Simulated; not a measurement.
# The cost of calculations on CH5Si2

CH5Si2 (SMILES [CH2-][SiH2][SiH]) has 8 atoms, and is taken here with a charge of −1 and with spin multiplicity 1. A run at the r²SCAN-D4/def2-SVPD level (108 basis functions) needed 1.5 s, on 2 threads of an Arm Neoverse V2. Every run below took under ten seconds.

Neighbour distances: Si–Si 2.25 Å, Si–C 1.83 Å, Si–H 1.52 to 1.53 Å, C–H 1.10 Å. Single points, computed with an electronic-structure code. Each run used 2 threads of an Arm Neoverse V2.

| Method | Basis | Energy (hartree) | Wall time | Notes |
| --- | --- | --- | --- | --- |
| r²SCAN-D4 | def2-SVPD (108 functions) | −619.73145 | 1.5 s | no search from other starts |
| HF | STO-3G (28 functions) | −611.16605 | 0.08 s |  |

No cost ratio is given, since the runs differ in settings.

The r²SCAN-D4/def2-SVPD run was launched with `dft run input.yaml --threads 2 --pin off --max-ram 4350MiB --events-out events.jsonl --progress --plain --runs-dir runs`.

Times are wall-clock times, each measured once on a shared host, where other jobs can slow it. The program was a development build of December 2026, and later builds may differ in speed. Unless noted, its times include a search for a lower state from other starts. Results belong to these settings; their convergence is not shown here.
